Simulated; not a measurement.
# Timings for C4H11FSi: r²SCAN, CCSD(T) and more

C4H11FSi (SMILES CCC[SiH](C)F) has 17 atoms, and is taken here as neutral and with spin multiplicity 1. A run at the CCSD(T)/def2-SVP level (143 basis functions) took 47 s, on 2 threads of an Arm Neoverse V1. Every run below took under a minute.

Neighbour distances include: Si–F 1.63 Å, Si–C 1.88 Å, C–C 1.53 to 1.54 Å, Si–H 1.49 Å. Single points, computed with an electronic-structure code. Each one ran with 2 threads of an Arm Neoverse V1.

| Method | Basis | Energy (hartree) | Correlation energy (hartree) | Wall time | Notes |
| --- | --- | --- | --- | --- | --- |
| MP2 | def2-TZVPP (351 functions) | −547.53791 | −1.08175 | 15 s | 10 frozen orbitals |
| CCSD(T) | def2-SVP (143 functions) | −547.00810 | −0.96012 | 47 s | 10 frozen orbitals |

No ratio is drawn from the two times, since the runs differ in settings.

Another geometry was used too. Neighbour distances include: Si–F 1.62 Å, Si–C 1.89 to 1.90 Å, C–C 1.52 to 1.53 Å, Si–H 1.46 Å. Single point, computed with an electronic-structure code. Settings: def2-SVP (143 functions); no search from other starts. r²SCAN-D4 took 3.3 s on 2 threads of an Arm Neoverse V1. Result: energy −548.00497 hartree.

The CCSD(T)/def2-SVP run was launched with `dft run input.yaml --threads 2 --pin off --max-ram 4350MiB --events-out events.jsonl --progress --plain --runs-dir runs`.

Times are wall-clock times, each measured once on a shared host, where other jobs can slow it. The times of the program are those of a development build of December 2026. Unless noted, its times include a search for a lower state from other starts. The results hold for the settings shown, and need not be converged.
